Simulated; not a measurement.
RhCl3 at 4 levels of theory: results, times and hardware

The system is a crystal of composition RhCl3. A run at the HSE06 level (8 atoms, 4×4×4 k mesh) needed 4.1 min, on 4 threads of an Intel Xeon Platinum 8375C (Ice Lake). Every run below took under five minutes.

Cell: 8 atoms, space group C2/m, edges of 5.963, 5.963 and 5.976 Å, angles of 99°, 99° and 120°, 21.84 Å³ per atom. Single points with forces, stress and bands on a path, run with an electronic-structure code. Settings: no spin polarisation. Each one ran with 4 threads of an Intel Xeon Platinum 8375C (Ice Lake).

Method  Basis        k mesh  Gap (eV)  Pressure (GPa)  Largest force (eV/Å)  Wall time  Notes
PBE     PAW, 420 eV  6×6×4   1.46      2.4             0.009                 11 s
r²SCAN  PAW, 500 eV  6×6×4   1.82      1.0             0.027                 16 s
HSE06   PAW, 420 eV  4×4×4   3.10      0.3             0.286                 4.1 min
PBE0    PAW, 420 eV  4×4×4   3.86      0.3             0.277                 4.0 min    also fields on a grid

No ratio to PBE is drawn for r²SCAN, HSE06 or PBE0, since the runs differ in settings.

Starting cell: 8 atoms, space group C2/m, edges of 6.000, 6.000 and 6.201 Å, angles of 99.1°, 99.1° and 120°, 22.93 Å³ per atom. Relaxations of cell and atoms, run with an electronic-structure code. Settings: a 6×6×6 k mesh; no spin polarisation.

Method  Basis                         Relaxed volume (Å³/atom)  Gap (eV)  Wall time  Hardware
PBE     PAW (an earlier set), 420 eV  26.57                     1.53      2.4 min    4 threads, Arm Neoverse V1
r²SCAN  PAW, 500 eV                   23.15                     1.84      59 s       4 threads, Arm Neoverse V2

No cost ratio is given, since the runs differ in hardware and settings.

The HSE06 run was launched with:
    dft run input.yaml --threads 4 --pin off --max-ram 5529MiB --backend cpu --events-out ev --progress --plain --runs-dir out

Each time is the wall time of a single run on a host shared with other jobs, which makes it rough. The times of the program are those of a development build of December 2026. Gaps are read on the k mesh, which can miss the band edges. The results hold for the settings shown, and need not be converged.
